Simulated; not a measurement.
# SnSi3H9Cl at 2 levels of theory: results, times and hardware

SnSi3H9Cl (SMILES [SiH3][SnH2][SiH2][SiH2]Cl) has 14 atoms, and is taken here as neutral and with spin multiplicity 1. A run at the r²SCAN-D4/def2-SVP level (143 basis functions) finished in 3.6 s, on 2 threads of an Arm Neoverse V2. Every run below took under ten seconds.

Neighbour distances include: Sn–Si 2.54 to 2.55 Å, Si–Cl 2.03 Å, Si–Si 2.31 Å, Sn–H 1.70 Å. Single points, run with an electronic-structure code. Hardware for each run: 2 threads of an Arm Neoverse V2.

| Method | Basis | Energy (hartree) | HOMO–LUMO gap (eV) | Wall time | Notes |
| --- | --- | --- | --- | --- | --- |
| r²SCAN-D4 | def2-SVP (143 functions) | −1547.96249 | 5.55 | 3.6 s | no search from other starts; core potential |
| HF | STO-3G (72 functions) | −7280.05705 | – | 0.96 s |  |

No cost ratio is given, since the runs differ in settings.

The r²SCAN-D4/def2-SVP run was launched with `dft run input.yaml --threads 2 --pin off --max-ram 6090MiB --events-out events.jsonl --progress --plain --runs-dir runs`.

Times are wall-clock times, each measured once on a host shared with other jobs, which makes it rough. The times of the program are those of a development build of December 2026. Unless noted, its times include a search for a lower state from other starts. The results hold for the settings shown, and need not be converged.
